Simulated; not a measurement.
The cost of calculations on PH4

PH4 (SMILES [PH4+]) has 5 atoms, and is taken here with a charge of +1 and with spin multiplicity 3, which need not be its ground state. A run at the CCSD(T)/def2-TZVPP level (98 basis functions) needed 9.5 s, on one NVIDIA H100 GPU and 2 threads of an AMD EPYC 7R13 (Zen 3). Every run below took under five minutes.

Neighbour distances: P–H 1.38 Å. Single points, computed with an electronic-structure code. Settings: 3-21G (21 functions); unrestricted. Each run used 1 thread of an AMD EPYC 7R43 (Zen 3).

Method    Energy (hartree)  Correlation energy (hartree)  Wall time  Notes
PBE       −341.09932        –                             4.8 s
SVWN5     −339.95918        –                             2.2 s
r²SCAN    −341.21639        –                             7.5 s
HF        −340.61023        –                             0.35 s
B3LYP     −341.28700        –                             1.4 s
HSE06     −341.12385        –                             1.7 s
PBE0      −341.13127        –                             1.6 s
B2PLYP    −341.09943        –                             1.4 s      5 frozen orbitals
MP2       −340.66921        −0.05898                      0.32 s     5 frozen orbitals
RPA@PBE   −340.74025        −0.14454                      5.4 s      5 frozen orbitals
CCSD(T)   −340.69747        −0.08724                      0.55 s     5 frozen orbitals
CCSDT     −340.68516        −0.07493                      3.6 s      5 frozen orbitals
CCSDT(Q)  −340.68609        −0.07586                      4.2 s      5 frozen orbitals
CCSDTQ    −340.68632        −0.07609                      2.3 min    5 frozen orbitals
full CI   −340.70581        –                             32 s       5 frozen orbitals

No ratio to PBE is drawn for the higher levels, because of different settings or searches for a lower state. CCSDTQ lies 11.15 millihartree above CCSD(T). The T1 diagnostic reaches 0.048, so coupled cluster is less dependable here than usual.

Another geometry was used too. Neighbour distances: P–H 1.41 to 1.52 Å. Single points, computed with an electronic-structure code. Settings: unrestricted.

Method   Basis                      Energy (hartree)  Correlation energy (hartree)  Wall time  Hardware                                            Notes
PBE      cc-pVDZ (38 functions)     −343.04967        –                             0.66 s     1 thread, Arm Neoverse V2
CCSD(T)  def2-TZVPP (98 functions)  −342.75989        −0.19054                      9.5 s      1 × NVIDIA H100 + 2 threads, AMD EPYC 7R13 (Zen 3)  5 frozen orbitals

No cost ratio is given, since the runs differ in hardware and settings.

The CCSD(T)/def2-TZVPP run was launched with:
    dft run in.yaml --threads 2 --pin off --events-out ev --progress --plain --max-ram 24576MiB --backend cuda --devices 0, --max-vram 18GiB

Times are wall-clock times, each measured once on a shared host, where other jobs can slow it. Other jobs may have used the GPU too. The times of the program are those of a development build of December 2026. Unless noted, its times include a search for a lower state from other starts. The results hold for the settings shown, and need not be converged.
